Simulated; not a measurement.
# C4H10Cl3NTi: results and run times by method

C4H10Cl3NTi has 19 atoms, and is taken here as neutral and with spin multiplicity 3, which need not be its ground state. A run at the PBE0-D4/def2-TZVP level (371 basis functions) took 1.7 min, on 4 threads of an Intel Xeon 6975P-C (Granite Rapids). Every run below took under five minutes.

Neighbour distances include: Ti–Cl 2.20 to 2.21 Å, Ti–N 1.84 Å, Ti–C 2.87 Å, C–N 1.46 to 1.47 Å. Single points, computed with an electronic-structure code. Settings: def2-TZVP (371 functions); unrestricted; no search from other starts. Hardware for each run: 4 threads of an Intel Xeon 6975P-C (Granite Rapids).

| Method | Energy (hartree) | Wall time | Notes |
| --- | --- | --- | --- |
| PBE-D4 | −2442.49647 | 9.0 s | started from an earlier run |
| r²SCAN-D4 | −2443.31254 | 18 s | started from an earlier run |
| PBE0-D4 | −2442.64984 | 1.7 min |  |

No ratio to PBE-D4 is drawn for r²SCAN-D4 or PBE0-D4, because of different settings or a start from an earlier run.

The PBE0-D4 run was launched with `dft run in.yaml --threads 4 --pin off --events-out ev --progress --plain --max-ram 6963MiB`.

Times are wall-clock times, each measured once on a host shared with other jobs, which makes it rough. The program was a development build of December 2026, and later builds may differ in speed. The results hold for the settings shown, and need not be converged.
